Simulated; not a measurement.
Timings for Zr3S2: PBE and r²SCAN

The system is a crystal of composition Zr3S2. A run at the r²SCAN level (5 atoms, 12×12×12 k mesh) finished in 27 s, on 1 thread of an Intel Xeon 6975P-C (Granite Rapids). Every run below took under five minutes.

Cell: 5 atoms, space group I4/mmm, edges of 8.049 Å, angles of 154.4°, 154.4° and 36.5°, 19.46 Å³ per atom. Single points with forces and stress, computed with an electronic-structure code. Settings: a 12×12×12 k mesh; no spin polarisation. Each one ran with 1 thread of an Intel Xeon 6975P-C (Granite Rapids).

Method  Basis        Gap (eV)  Pressure (GPa)  Largest force (eV/Å)  Wall time  Notes
PBE     PAW, 420 eV  none      0.0             0.004                 63 s       also bands on a path, DOS, Bader charges, populations and fields on a grid
r²SCAN  PAW, 500 eV  none      −0.1            0.054                 27 s

No cost ratio is given, since the runs differ in settings.

The r²SCAN run was launched with:
    dft run input.yaml --threads 1 --pin off --max-ram 2560MiB --backend cpu --events-out ev --progress --plain --runs-dir out

Times are wall-clock times, each measured once on a host shared with other jobs, which makes it rough. The program was a development build of December 2026, and later builds may differ in speed. Results belong to these settings; their convergence is not shown here.
